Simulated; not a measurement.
# CH7Al2FSi: results and run times by method

CH7Al2FSi has 12 atoms, and is taken here as neutral and with spin multiplicity 1. A run at the CCSD(T)/def2-TZVPP level (286 basis functions) needed 2.6 min, on 4 threads of a virtual AMD Turin.

Neighbour distances include: Al–Si 2.66 Å, Al–Al 2.64 Å, Si–F 1.75 Å, Al–F 1.94 Å. Single points, run with an electronic-structure code. Each one ran with 4 threads of a virtual AMD Turin.

| Method | Basis | Energy (hartree) | Correlation energy (hartree) | HOMO–LUMO gap (eV) | Dipole (D) | Wall time | Notes |
| --- | --- | --- | --- | --- | --- | --- | --- |
| BLYP-D4 | def2-TZVPP (286 functions) | −916.64063 | – | 4.19 | – | 3.7 s |  |
| revPBE-D4 | def2-TZVPP (286 functions) | −916.46608 | – | 4.27 | – | 3.5 s |  |
| B97M-V | def2-TZVPP (286 functions) | −916.45326 | – | 4.74 | – | 11 s |  |
| r²SCAN-D4 | def2-TZVPP (286 functions) | −916.51897 | – | 4.77 | 2.49 | 6.5 s | also forces |
| BHLYP-D4 | def2-TZVPP (286 functions) | −916.61821 | – | 8.05 | – | 5.0 s |  |
| HSE06-D4 | def2-TZVPP (286 functions) | −916.14174 | – | 5.39 | – | 6.0 s |  |
| PBE0-D4 | def2-TZVPP (286 functions) | −916.16831 | – | 6.16 | – | 5.5 s |  |
| B2PLYP | def2-TZVPP (286 functions) | −916.21084 | – | – | – | 9.6 s | 17 frozen orbitals |
| MP2 | def2-QZVPP (534 functions) | −915.11118 | −0.77813 | – | – | 37 s | 17 frozen orbitals |
| RPA@PBE | def2-TZVPP (286 functions) | −915.48894 | −1.25875 | – | – | 7.5 s | 17 frozen orbitals |
| CCSD(T) | def2-TZVPP (286 functions) | −915.10240 | −0.80016 | – | – | 2.6 min | 17 frozen orbitals |

With matching settings and hardware, B2PLYP/def2-TZVPP took about 2.6 times as long as BLYP-D4/def2-TZVPP, RPA@PBE/def2-TZVPP about 2.1 times and CCSD(T)/def2-TZVPP about 43 times. No ratio to BLYP-D4/def2-TZVPP is drawn for r²SCAN-D4/def2-TZVPP or MP2/def2-QZVPP, since the runs differ in settings.

Each time is the wall time of a single run on a shared host, where other jobs can slow it. The program was a development build of December 2026, and later builds may differ in speed. Unless noted, its times include a search for a lower state from other starts. Results belong to these settings; their convergence is not shown here.
